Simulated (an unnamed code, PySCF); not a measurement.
The cost of calculations on C4H8O4

C4H8O4 (SMILES COC(CO)OC=O) has 16 atoms, and is taken here as neutral and with spin multiplicity 1.

Neighbour distances: C–O 1.20 to 1.46 Å, C–C 1.54 Å, O–H 0.97 Å, C–H 1.09 to 1.11 Å. Single points, run with the unnamed code. Each one ran with 4 threads of an Arm Neoverse V1.

Method     Basis                     Energy (hartree)  Wall time  Notes
r²SCAN-D4  def2-SVP (152 functions)  −457.53496        2.1 s      no search from other starts
HF         STO-3G (48 functions)     −449.61749        0.24 s

No cost ratio is given, since the runs differ in settings.

Another geometry was used too. Neighbour distances: C–O 1.19 to 1.44 Å, C–C 1.54 Å, O–H 0.97 Å, C–H 1.09 to 1.10 Å. NMR calculation, run with PySCF 2.14.0 (with in-house routines). Settings: pcSseg-1 (176 functions); density fitting; PBE0. Result: mean C shielding 87.8 ppm, mean H shielding 27.37 ppm, HOMO–LUMO gap 7.99 eV.

The r²SCAN-D4/def2-SVP run was launched with:
    dft run input.yaml --threads 4 --pin off --max-ram 7830MiB --events-out events.jsonl --progress --plain --runs-dir runs

Times are wall-clock times, each measured once on a host shared with other jobs, which makes it rough. The times of the unnamed code are those of a development build of December 2026. Unless noted, its times include a search for a lower state from other starts. The results hold for the settings shown, and need not be converged.
